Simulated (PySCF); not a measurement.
# C5H11FN: results and run times by method

C5H11FN (SMILES CC(CF)=[N+](C)C) has 18 atoms, and is taken here with a charge of +1 and with spin multiplicity 1. A TDDFT calculation at the PBE0/def2-SVPD level (231 basis functions) finished in 44 s in PySCF, on 1 thread of an Arm Neoverse V1.

Neighbour distances: C–F 1.36 Å, C–N 1.29 to 1.45 Å, C–C 1.48 to 1.50 Å, C–H 1.09 to 1.10 Å. TDDFT calculations with polarisability, run with PySCF 2.14.0 (with in-house routines). Settings: density fitting. Hardware for each run: 1 thread of an Arm Neoverse V1.
- PBE (6-31++G**, 192 functions; 1 singlet and 5 triplets; Tamm–Dancoff): 38 s; lowest singlet excitation 5.36 eV, HOMO–LUMO gap 4.82 eV
- PBE0 (def2-SVPD, 231 functions; 6 singlets and 2 triplets; also fields on a grid): 44 s; lowest singlet excitation 6.35 eV, HOMO–LUMO gap 7.20 eV

No cost ratio is given, since the runs differ in settings.

Each time is the wall time of a single run on a shared host, where other jobs can slow it. The results hold for the settings shown, and need not be converged.
